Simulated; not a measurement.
# The cost of calculations on CuGeSiHCl

CuGeSiHCl (SMILES [Cl][Ge]=[Si+][CuH-]) has 5 atoms, and is taken here as neutral and with spin multiplicity 2. A run at the r²SCAN-D4/def2-SVP level (104 basis functions) needed 3.3 s, on 2 threads of an Intel Xeon Platinum 8488C (Sapphire Rapids). Every run below took under a minute.

Neighbour distances: Ge–Cl 2.19 Å, Ge–Si 2.42 Å, Cu–Si 2.30 Å, Cu–H 1.57 Å. Single points, run with an electronic-structure code. Settings: unrestricted. Hardware for each run: 2 threads of an Intel Xeon Platinum 8488C (Sapphire Rapids).
- r²SCAN-D4 (def2-SVP, 104 functions; no search from other starts): 3.3 s; energy −4466.96639 hartree
- HF (STO-3G, 55 functions): 31 s; energy −4412.99108 hartree

No ratio is drawn from the two times, since the runs differ in settings. ⟨S²⟩ of the unrestricted determinant reaches 2.48, against 0.75 for a pure spin state.

The r²SCAN-D4/def2-SVP run was launched with `dft run input.yaml --threads 2 --pin off --max-ram 4350MiB --events-out events.jsonl --progress --plain --runs-dir runs`.

Each time is the wall time of a single run on a host shared with other jobs, which makes it rough. The times of the program are those of a development build of December 2026. Unless noted, its times include a search for a lower state from other starts. The results hold for the settings shown, and need not be converged.
